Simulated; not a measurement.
# What PBE and HSE06 cost for Ag3SI

The system is a crystal of composition Ag3SI. A run at the HSE06 level (5 atoms, 4×4×4 k mesh) took 2.4 min, on 4 threads of an Arm Neoverse V1. Every run below took under five minutes.

Cell: 5 atoms, space group Pm, edges of 4.927, 4.764 and 5.103 Å, angles of 90°, 23.96 Å³ per atom. Single points with forces and stress, run with an electronic-structure code. Settings: no spin polarisation.

| Method | Basis | k mesh | Gap (eV) | Pressure (GPa) | Largest force (eV/Å) | Wall time | Hardware | Notes |
| --- | --- | --- | --- | --- | --- | --- | --- | --- |
| PBE | PAW, 420 eV | 6×6×6 | 0.08 | 1.0 | 0.056 | 14 s | 4 threads, Arm Neoverse V1 | also bands on a path |
| r²SCAN | PAW, 500 eV | 4×4×4 | 0.54 | 0.0 | 0.007 | 15 s | 2 threads, Arm Neoverse V2 |  |
| HSE06 | PAW, 420 eV | 4×4×4 | 1.07 | 0.8 | 0.048 | 2.4 min | 4 threads, Arm Neoverse V1 | also bands on a path |
| PBE0 | PAW, 420 eV | 4×4×4 | 1.71 | 0.7 | 0.048 | 2.0 min | 4 threads, Intel Xeon Platinum 8375C (Ice Lake) | also bands on a path |

No ratio to PBE is drawn for r²SCAN, HSE06 or PBE0, since the runs differ in hardware or settings.

Starting cell: 5 atoms, space group Pm, edges of 4.917, 4.787 and 5.206 Å, angles of 90°, 90.4° and 90°, 24.51 Å³ per atom. Relaxations of cell and atoms, run with an electronic-structure code. Settings: a 6×6×4 k mesh; no spin polarisation. Each run used 4 threads of an Intel Xeon Platinum 8375C (Ice Lake).

| Method | Basis | Relaxed volume (Å³/atom) | Gap (eV) | Wall time | Notes |
| --- | --- | --- | --- | --- | --- |
| PBEsol | PAW, 420 eV | 22.55 | none | 34 s |  |
| r²SCAN | PAW, 500 eV | 23.96 | 0.54 | 95 s | also fields on a grid |

No ratio is drawn from the two times, since the runs differ in settings.

The HSE06 run was launched with `dft run input.yaml --threads 4 --pin off --max-ram 4608MiB --backend cpu --events-out ev --progress --plain --runs-dir out`.

Times are wall-clock times, each measured once on a shared host, where other jobs can slow it. The times of the program are those of a development build of December 2026. Gaps are read on the k mesh, which can miss the band edges. Results belong to these settings; their convergence is not shown here.
